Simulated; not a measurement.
# What PBE and HSE06 cost for La15ZrO24

The system is a supercell of composition La15ZrO24 with a charge of −1 per cell. A run at the HSE06 level (40 atoms, 1×1×1 shifted k mesh) needed 2.7 min, on 8 threads of an AMD EPYC 9R45 (Zen 5), building on an earlier run. Every run below took under five minutes.

Cell: 40 atoms, edges of 7.881, 7.881 and 12.376 Å, angles of 90°, 90° and 120°, 16.64 Å³ per atom. Single points with forces, computed with an electronic-structure code. Settings: a 1×1×1 shifted k mesh; spin-polarised; total moment held. Hardware for each run: 8 threads of an AMD EPYC 9R45 (Zen 5).

| Method | Basis | Gap (eV) | Largest force (eV/Å) | Net moment (μB) | Wall time | Notes |
| --- | --- | --- | --- | --- | --- | --- |
| PBE | PAW (an earlier set), 550 eV | 0.17 | 0.029 | 2.00 | 12 s |  |
| r²SCAN | PAW (an earlier set), 500 eV | 0.29 | 0.201 | 2.00 | 19 s |  |
| HSE06 | PAW (an earlier set), 420 eV | 0.76 | 0.476 | 2.00 | 2.7 min | started from an earlier run; also populations, field gradients and analysis of states |

No ratio to PBE is drawn for r²SCAN or HSE06, since the runs differ in settings. At one k point in this cell, the results of HSE06 may be off.

The HSE06 run was launched with `dft run input.yaml --threads 8 --pin off --max-ram 19783MiB --backend cpu --events-out ev --progress --plain --runs-dir out`.

Times are wall-clock times, each measured once on a shared host, where other jobs can slow it. The times of the program are those of a development build of December 2026. With spin, its times can include a search for a lower state. Gaps lie between the cell's highest filled and lowest empty level on the k mesh. The 1×1×1 mesh is coarse, and a denser one would cost more. Results belong to these settings; their convergence is not shown here.
